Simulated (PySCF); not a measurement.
# How long does PBE0 take for C3H9B2ClO?

C3H9B2ClO (SMILES CCOBCBCl) has 16 atoms, and is taken here as neutral and with spin multiplicity 1. A run at the PBE0/def2-SVP level (147 basis functions) took 8.0 s in PySCF, on 1 thread of an Arm Neoverse V1. Every run below took under a minute.

Neighbour distances include: B–Cl 1.71 Å, C–O 1.41 Å, B–O 1.32 Å, C–C 1.52 Å. Single point, run with PySCF 2.14.0 (with in-house routines). Settings: def2-SVP (147 functions); density fitting; continuum solvent, acetone. PBE0 took 8.0 s on 1 thread of an Arm Neoverse V1. Result: energy −704.17178 hartree, HOMO–LUMO gap 6.83 eV, dipole 2.08 D.

The geometry is the same as above. NMR calculation, computed with PySCF 2.14.0 (with in-house routines). Settings: pcSseg-1 (171 functions); density fitting; continuum solvent, acetone. KT2 took 18 s on 1 thread of an Arm Neoverse V1. Result: mean C shielding 142.2 ppm, mean H shielding 28.13 ppm, HOMO–LUMO gap 4.55 eV.

Times are wall-clock times, each measured once on a shared host, where other jobs can slow it. Results belong to these settings; their convergence is not shown here.
